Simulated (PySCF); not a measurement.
# How long does ωB97X-D take for C5H12OSi?

C5H12OSi has 19 atoms, and is taken here as neutral and with spin multiplicity 1. An NMR calculation at the ωB97X-D/def2-SVP level (162 basis functions) needed 43 s in PySCF, on 1 thread of an Arm Neoverse N1. Every run below took under a minute.

Neighbour distances include: Si–O 2.12 Å, Si–C 1.97 Å, C–O 1.22 Å, C–C 1.49 to 1.54 Å. NMR calculation, computed with PySCF 2.14.0 (with in-house routines). Settings: def2-SVP (162 functions); density fitting. ωB97X-D took 43 s on 1 thread of an Arm Neoverse N1. Result: mean C shielding 130.9 ppm, mean H shielding 29.57 ppm, HOMO–LUMO gap 9.59 eV.

The geometry is the same as above. Single point, run with PySCF 2.14.0 (with in-house routines). Settings: cc-pVDZ (162 functions); density fitting. OPBE took 42 s on 1 thread of an Arm Neoverse N1. Result: energy −562.30861 hartree, HOMO–LUMO gap 3.45 eV, dipole 5.01 D.

Times are wall-clock times, each measured once on a shared host, where other jobs can slow it. The results hold for the settings shown, and need not be converged.
